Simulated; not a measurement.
# CuBHSO2F at 4 levels of theory: results, times and hardware

CuBHSO2F has 7 atoms, and is taken here as neutral and with spin multiplicity 1. A run at the CCSD(T)/def2-SVP level (110 basis functions) needed 20 s, on 2 threads of an Arm Neoverse V2. Every run below took under a minute.

Neighbour distances include: Cu–S 2.04 Å, Cu–F 2.04 Å, S–O 1.80 Å, B–F 1.42 Å. Single points, computed with an electronic-structure code. Each one ran with 2 threads of an Arm Neoverse V2.

| Method | Basis | Energy (hartree) | Correlation energy (hartree) | HOMO–LUMO gap (eV) | Dipole (D) | Wall time | Notes |
| --- | --- | --- | --- | --- | --- | --- | --- |
| PBE0 | def2-TZVPD (260 functions) | −2314.06985 | – | 4.06 | 5.25 | 12 s | also forces |
| MP2 | def2-TZVPP (244 functions) | −2313.01967 | −1.84456 | – | – | 8.1 s | 14 frozen orbitals |
| CCSD(T) | def2-SVP (110 functions) | −2311.62339 | −1.15721 | – | – | 20 s | 14 frozen orbitals |

No ratio to PBE0/def2-TZVPD is drawn for MP2/def2-TZVPP or CCSD(T)/def2-SVP, since the runs differ in settings.

Another geometry was used too. Neighbour distances include: Cu–S 2.18 Å, Cu–F 2.12 Å, S–O 1.73 Å, B–F 1.44 Å. Single point, run with an electronic-structure code. Settings: def2-SVP (110 functions); no search from other starts. r²SCAN-D4 took 2.2 s on 2 threads of an Arm Neoverse V2. Result: energy −2313.85674 hartree.

The CCSD(T)/def2-SVP run was launched with `dft run input.yaml --threads 2 --pin off --max-ram 4350MiB --events-out events.jsonl --progress --plain --runs-dir runs`.

Each time is the wall time of a single run on a host shared with other jobs, which makes it rough. The program was a development build of December 2026, and later builds may differ in speed. Unless noted, its times include a search for a lower state from other starts. Results belong to these settings; their convergence is not shown here.
